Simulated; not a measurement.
# CH6AlBSe at 8 levels of theory: results, times and hardware

CH6AlBSe has 10 atoms, and is taken here as neutral and with spin multiplicity 1. A run at the CCSD(T)/def2-TZVPP level (236 basis functions) took 1.9 min, on 4 threads of an Arm Neoverse V2. Every run below took under five minutes.

Neighbour distances include: Al–Se 2.75 Å, C–Se 1.98 Å, Al–B 2.14 Å, B–C 1.57 Å. Single points, run with an electronic-structure code. Hardware for each run: 4 threads of an Arm Neoverse V2.

| Method | Basis | Energy (hartree) | Correlation energy (hartree) | HOMO–LUMO gap (eV) | Dipole (D) | Wall time | Notes |
| --- | --- | --- | --- | --- | --- | --- | --- |
| PBE-D4 | def2-TZVPP (236 functions) | −2709.92773 | – | 2.69 | 3.20 | 2.6 s | also forces |
| r²SCAN-D4 | def2-TZVPP (236 functions) | −2710.44248 | – | 3.22 | 3.24 | 4.8 s | also forces |
| B3LYP-D4 | def2-TZVPP (236 functions) | −2710.60793 | – | 4.42 | 3.14 | 4.9 s | also forces |
| PBE0-D4 | def2-TZVPP (236 functions) | −2710.04462 | – | 4.77 | – | 3.1 s |  |
| ωB97X-V | def2-TZVPP (236 functions) | −2710.24946 | – | 9.27 | – | 8.0 s |  |
| B2PLYP | def2-TZVPP (236 functions) | −2709.95738 | – | – | – | 6.0 s | 16 frozen orbitals |
| MP2 | def2-QZVPP (453 functions) | −2708.80330 | −0.95993 | – | – | 21 s | 16 frozen orbitals |
| CCSD(T) | def2-TZVPP (236 functions) | −2708.49325 | −0.70723 | – | – | 1.9 min | 16 frozen orbitals |

At the same numerical settings on the same kind of machine, r²SCAN-D4/def2-TZVPP took about 1.9 times as long as PBE-D4/def2-TZVPP, and B3LYP-D4/def2-TZVPP about 1.9 times. No ratio to PBE-D4/def2-TZVPP is drawn for the other higher levels, since the runs differ in settings.

The CCSD(T)/def2-TZVPP run was launched with `dft run in.yaml --threads 4 --pin off --events-out ev --progress --plain --max-ram 10444MiB`.

Each time is the wall time of a single run on a shared host, where other jobs can slow it. The times of the program are those of a development build of December 2026. Unless noted, its times include a search for a lower state from other starts. Results belong to these settings; their convergence is not shown here.
